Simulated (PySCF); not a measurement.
What ωB97X-D and PBE0 cost for C7H14OSi

C7H14OSi (SMILES C=CC1COCC([SiH3])C1) has 23 atoms, and is taken here as neutral and with spin multiplicity 1. A run at the PBE0/def2-SVP level (200 basis functions) needed 18 s in PySCF, on 1 thread of an AMD EPYC 7B13 (Zen 3). Every run below took under a minute.

Neighbour distances include: Si–C 1.91 Å, C–O 1.41 Å, C–C 1.32 to 1.54 Å, Si–H 1.46 to 1.47 Å. NMR calculation, run with PySCF 2.14.0 (with in-house routines). Settings: pcSseg-1 (230 functions); density fitting; continuum solvent, tetrahydrofuran. ωB97X-D took 59 s on 1 thread of an AMD EPYC 7B13 (Zen 3). Result: mean C shielding 111.8 ppm, mean H shielding 28.20 ppm, HOMO–LUMO gap 11.13 eV.

The geometry is the same as above. Single point, run with PySCF 2.14.0 (with in-house routines). Settings: def2-SVP (200 functions); density fitting; continuum solvent, tetrahydrofuran. PBE0 took 18 s on 1 thread of an AMD EPYC 7B13 (Zen 3). Result: energy −638.96991 hartree, HOMO–LUMO gap 7.51 eV, dipole 2.00 D.

Each time is the wall time of a single run on a shared host, where other jobs can slow it. The results hold for the settings shown, and need not be converged.
